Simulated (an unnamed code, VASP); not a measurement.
# What r²SCAN cost for Sc3Ir4P

The system is a crystal of composition Sc3Ir4P. A run at the r²SCAN level (8 atoms, 8×8×8 k mesh) needed 1.9 min in the unnamed code, on 1 thread of an Intel Xeon at 2.5 GHz (Skylake/Cascade Lake).

Starting cell: 8 atoms, space group I4/mmm, edges of 5.712 Å, angles of 106.6°, 106.6° and 115.5°, 17.78 Å³ per atom. Relaxation of cell and atoms, computed with VASP 6.6.1. Settings: plane waves to 500 eV with PAW (Ir, P, Sc_sv); a 4×4×4 k mesh; no spin polarisation. PBE result: relaxed volume 17.38 Å³/atom, no gap.

Another cell: 8 atoms, space group I4/mmm, edges of 5.703 Å, angles of 104.4°, 104.4° and 120.1°, 17.39 Å³ per atom. Single point with forces and stress, computed with the unnamed code. Settings: plane waves to 500 eV with PAW; an 8×8×8 k mesh; no spin polarisation. r²SCAN took 1.9 min on 1 thread of an Intel Xeon at 2.5 GHz (Skylake/Cascade Lake). Result: no gap, pressure −3.0 GPa, largest force 0.204 eV/Å.

The r²SCAN run was launched with `dft run input.yaml --threads 1 --pin off --max-ram 2560MiB --backend cpu --events-out ev --progress --plain --runs-dir out`.

Each time is the wall time of a single run on a host shared with other jobs, which makes it rough. The times of the unnamed code are those of a development build of December 2026. The results hold for the settings shown, and need not be converged.
